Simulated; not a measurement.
# Ag3H3 at 10 levels of theory: results, times and hardware

Ag3H3 has 6 atoms, and is taken here as neutral and with spin multiplicity 1. A run at the CCSD(T)/def2-TZVP level (138 basis functions) took 50 s, on 4 threads of an Intel Xeon at 2.6 GHz, building on an earlier run.

Neighbour distances: Ag–Ag 2.72 Å, Ag–H 1.85 Å. Single points, computed with an electronic-structure code. Settings: no search from other starts. Each run used 4 threads of an Intel Xeon at 2.6 GHz.

| Method | Basis | Energy (hartree) | Correlation energy (hartree) | HOMO–LUMO gap (eV) | Wall time | Notes |
| --- | --- | --- | --- | --- | --- | --- |
| BLYP-D4 | def2-TZVP (138 functions) | −442.70194 | – | 3.28 | 1.7 s | core potential; started from an earlier run |
| PBE-D4 | def2-TZVP (138 functions) | −442.83643 | – | 3.35 | 1.3 s | core potential; started from an earlier run |
| r²SCAN-D4 | def2-TZVP (138 functions) | −442.95042 | – | 3.76 | 2.4 s | core potential; started from an earlier run |
| HF | STO-3G (84 functions) | −15441.40340 | – | 9.20 | 1.3 s |  |
| B3LYP-D4 | def2-TZVP (138 functions) | −442.97079 | – | 4.82 | 1.6 s | core potential; started from an earlier run |
| CAM-B3LYP-D4 | def2-TZVP (138 functions) | −442.69836 | – | 7.40 | 2.2 s | core potential; started from an earlier run |
| r²SCAN0-D4 | def2-TZVP (138 functions) | −442.82571 | – | 5.59 | 2.7 s | core potential; started from an earlier run |
| PBE-QIDH | def2-TZVP (138 functions) | −442.39232 | – | – | 3.5 s | no frozen orbitals; core potential; started from an earlier run |
| RPA@PBE | def2-TZVP (138 functions) | −441.99924 | −1.99696 | – | 2.8 s | no frozen orbitals; core potential; started from an earlier run |
| CCSD(T) | def2-TZVP (138 functions) | −441.54745 | −1.46919 | – | 50 s | no frozen orbitals; core potential; started from an earlier run |

No ratio to PBE-D4/def2-TZVP is drawn for the higher levels, because of a start from an earlier run.

The CCSD(T)/def2-TZVP run was launched with `dft run in.yaml --threads 4 --pin off --events-out ev --progress --plain --max-ram 3916MiB`.

Times are wall-clock times, each measured once on a host shared with other jobs, which makes it rough. The times of the program are those of a development build of December 2026. Results belong to these settings; their convergence is not shown here.
